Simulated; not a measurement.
# C3H8O2Si: results and run times by method

C3H8O2Si (SMILES C[Si](C)(O)C=O) has 14 atoms, and is taken here as neutral and with spin multiplicity 3, which need not be its ground state. A run at the CCSD(T)/def2-SVP level (128 basis functions) took 55 s, on 2 threads of an Intel Xeon 6975P-C (Granite Rapids). Every run below took under a minute.

Neighbour distances include: Si–O 1.68 Å, Si–C 1.87 to 1.90 Å, C–O 1.27 Å, O–H 0.96 Å. Single points, computed with an electronic-structure code. Settings: unrestricted. Hardware for each run: 2 threads of an Intel Xeon 6975P-C (Granite Rapids).
- MP2 (def2-TZVPP, 309 functions; 10 frozen orbitals): 17 s; energy −558.09486 hartree, correlation energy −1.05051 hartree
- CCSD(T) (def2-SVP, 128 functions; 10 frozen orbitals): 55 s; energy −557.54156 hartree, correlation energy −0.92885 hartree

No cost ratio is given, since the runs differ in settings.

The CCSD(T)/def2-SVP run was launched with `dft run input.yaml --threads 2 --pin off --max-ram 5220MiB --events-out events.jsonl --progress --plain --runs-dir runs`.

Times are wall-clock times, each measured once on a shared host, where other jobs can slow it. The times of the program are those of a development build of December 2026. Unless noted, its times include a search for a lower state from other starts. Results belong to these settings; their convergence is not shown here.
